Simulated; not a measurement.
# GeSiPH7: results and run times by method

GeSiPH7 (SMILES [SiH3][PH][GeH3]) has 10 atoms, and is taken here as neutral and with spin multiplicity 1. A run at the CCSD(T)/def2-TZVP level (164 basis functions) finished in 15 s, on 2 threads of an Intel Xeon 6975P-C (Granite Rapids).

Neighbour distances include: Ge–P 2.35 Å, Si–P 2.27 Å, Ge–H 1.55 Å, P–H 1.43 Å. Single points, computed with an electronic-structure code. Hardware for each run: 2 threads of an Intel Xeon 6975P-C (Granite Rapids).

| Method | Basis | Energy (hartree) | Correlation energy (hartree) | HOMO–LUMO gap (eV) | Dipole (D) | Wall time | Notes |
| --- | --- | --- | --- | --- | --- | --- | --- |
| PBE0 | def2-TZVPD (203 functions) | −2711.55728 | – | 6.98 | 0.66 | 4.5 s | also forces |
| CCSD(T) | def2-TZVP (164 functions) | −2709.74283 | −0.60640 | – | – | 15 s | 19 frozen orbitals |

No ratio is drawn from the two times, since the runs differ in settings.

Another geometry was used too. Neighbour distances include: Ge–P 2.29 Å, Si–P 2.24 Å, Ge–H 1.50 to 1.51 Å, P–H 1.39 Å. Single point, run with an electronic-structure code. Settings: def2-SVP (103 functions); no search from other starts. r²SCAN-D4 took 1.2 s on 2 threads of an Intel Xeon 6975P-C (Granite Rapids). Result: energy −2711.53124 hartree, HOMO–LUMO gap 6.26 eV.

The CCSD(T)/def2-TZVP run was launched with `dft run input.yaml --threads 2 --pin off --max-ram 4350MiB --events-out events.jsonl --progress --plain --runs-dir runs`.

Each time is the wall time of a single run on a shared host, where other jobs can slow it. The times of the program are those of a development build of December 2026. Unless noted, its times include a search for a lower state from other starts. The results hold for the settings shown, and need not be converged.
